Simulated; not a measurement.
Timings for CH3AlMg: HF and r²SCAN

CH3AlMg has 6 atoms, and is taken here as neutral and with spin multiplicity 1. A run at the r²SCAN-D4/def2-SVP level (65 basis functions) needed 1.3 s, on 2 threads of an Arm Neoverse V1.

Neighbour distances include: Mg–Al 2.81 Å, Al–C 1.88 Å, Mg–C 2.15 Å, Al–H 1.63 Å. Single points, computed with an electronic-structure code. Each run used 2 threads of an Arm Neoverse V1.

Method     Basis                    Energy (hartree)  Wall time  Notes
r²SCAN-D4  def2-SVP (65 functions)  −482.03103        1.3 s      no search from other starts
HF         STO-3G (26 functions)    −475.05167        0.10 s

No ratio is drawn from the two times, since the runs differ in settings.

The r²SCAN-D4/def2-SVP run was launched with:
    dft run input.yaml --threads 2 --pin off --max-ram 4350MiB --events-out events.jsonl --progress --plain --runs-dir runs

Times are wall-clock times, each measured once on a shared host, where other jobs can slow it. The program was a development build of December 2026, and later builds may differ in speed. Unless noted, its times include a search for a lower state from other starts. Results belong to these settings; their convergence is not shown here.
